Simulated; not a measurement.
# The cost of calculations on TbH12O6

TbH12O6 has 19 atoms, and is taken here with a charge of +4 and with spin multiplicity 8, which need not be its ground state. A run at the PBE0-D4/def2-TZVP level (351 basis functions) finished in 5.9 min, on 4 threads of an Intel Xeon at 2.5 GHz, building on an earlier run. Every run below took under ten minutes.

Neighbour distances: Tb–O 2.33 Å, O–H 0.98 Å. Single points, run with an electronic-structure code. Settings: def2-TZVP (351 functions); unrestricted; no search from other starts; core potential; started from an earlier run. Each run used 4 threads of an Intel Xeon at 2.5 GHz.

| Method | Energy (hartree) | Wall time |
| --- | --- | --- |
| PBE-D4 | −1280.26889 | 27 s |
| PBE0-D4 | −1280.08214 | 5.9 min |
| ωB97X-V | −1280.39015 | 3.8 min |

No ratio to PBE-D4 is drawn for PBE0-D4 or ωB97X-V, because of a start from an earlier run.

The PBE0-D4 run was launched with `dft run in.yaml --threads 4 --pin off --events-out ev --progress --plain --max-ram 6963MiB`.

Times are wall-clock times, each measured once on a shared host, where other jobs can slow it. The times of the program are those of a development build of December 2026. The results hold for the settings shown, and need not be converged.
